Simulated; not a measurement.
The cost of calculations on CuAlTe2

The system is a crystal of composition CuAlTe2. A run at the HSE06 level (4 atoms, 4×4×2 k mesh) took 50 s, on 4 threads of an Arm Neoverse V1.

Cell: 4 atoms, space group P4/mmm, edges of 4.003, 4.003 and 5.608 Å, angles of 90°, 22.47 Å³ per atom. Single points with forces and stress, run with an electronic-structure code. Settings: no spin polarisation. Each run used 4 threads of an Arm Neoverse V1.

Method  Basis        k mesh  Gap (eV)  Pressure (GPa)  Wall time  Notes
r²SCAN  PAW, 500 eV  4×4×4   none      0.3             4.3 s      also fields on a grid
HSE06   PAW, 420 eV  4×4×2   none      0.5             50 s

No cost ratio is given, since the runs differ in settings.

The HSE06 run was launched with:
    dft run input.yaml --threads 4 --pin off --max-ram 3686MiB --backend cpu --events-out ev --progress --plain --runs-dir out

Times are wall-clock times, each measured once on a host shared with other jobs, which makes it rough. The times of the program are those of a development build of December 2026. The 4×4×2 mesh is coarse, and a denser one would cost more. Results belong to these settings; their convergence is not shown here.
